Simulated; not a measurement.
Timings for H2S4: PBE, CCSD(T) and more

H2S4 has 6 atoms, and is taken here as neutral and with spin multiplicity 1. A run at the CCSD(T)/def2-TZVPP level (196 basis functions) needed 45 s, on 4 threads of an Intel Xeon at 2.5 GHz, building on an earlier run. Every run below took under a minute.

Neighbour distances: S–S 2.07 Å, S–H 1.36 Å. Single points, run with an electronic-structure code. Each one ran with 4 threads of an Intel Xeon at 2.5 GHz.

Method     Basis                       Energy (hartree)  Correlation energy (hartree)  HOMO–LUMO gap (eV)  Dipole (D)  Wall time  Notes
LDA        def2-TZVP (160 functions)   −1588.56924       –                             3.68                –           1.3 s      no search from other starts; started from an earlier run
PBE-D4     def2-TZVP (160 functions)   −1593.37783       –                             3.75                –           2.1 s      no search from other starts; started from an earlier run
r²SCAN-D4  def2-SVPD (124 functions)   −1593.39693       –                             –                   1.45        4.4 s      also forces
HF         STO-3G (38 functions)       −1573.85678       –                             14.65               –           0.35 s     no search from other starts
B3LYP-D4   def2-TZVP (160 functions)   −1594.12142       –                             5.38                –           2.9 s      no search from other starts; started from an earlier run
HSE06-D4   def2-TZVP (160 functions)   −1593.46563       –                             5.07                –           3.3 s      no search from other starts; started from an earlier run
ωB97M-V    def2-TZVP (160 functions)   −1593.95199       –                             10.03               –           7.5 s      no search from other starts; started from an earlier run
PBE-QIDH   def2-TZVP (160 functions)   −1593.13040       –                             –                   –           5.5 s      20 frozen orbitals; no search from other starts; started from an earlier run
MP2        def2-TZVP (160 functions)   −1592.02467       −0.68392                      –                   –           3.1 s      20 frozen orbitals; no search from other starts; started from an earlier run
RPA@PBE    def2-TZVP (160 functions)   −1592.43927       −1.16348                      –                   –           3.9 s      20 frozen orbitals; no search from other starts; started from an earlier run
CCSD(T)    def2-TZVPP (196 functions)  −1592.14214       −0.80005                      –                   –           45 s       20 frozen orbitals; no search from other starts; started from an earlier run

No ratio to PBE-D4/def2-TZVP is drawn for the higher levels, because of different settings or a start from an earlier run.

The CCSD(T)/def2-TZVPP run was launched with:
    dft run in.yaml --threads 4 --pin off --events-out ev --progress --plain --max-ram 3916MiB

Each time is the wall time of a single run on a host shared with other jobs, which makes it rough. The times of the program are those of a development build of December 2026. Unless noted, its times include a search for a lower state from other starts. The results hold for the settings shown, and need not be converged.
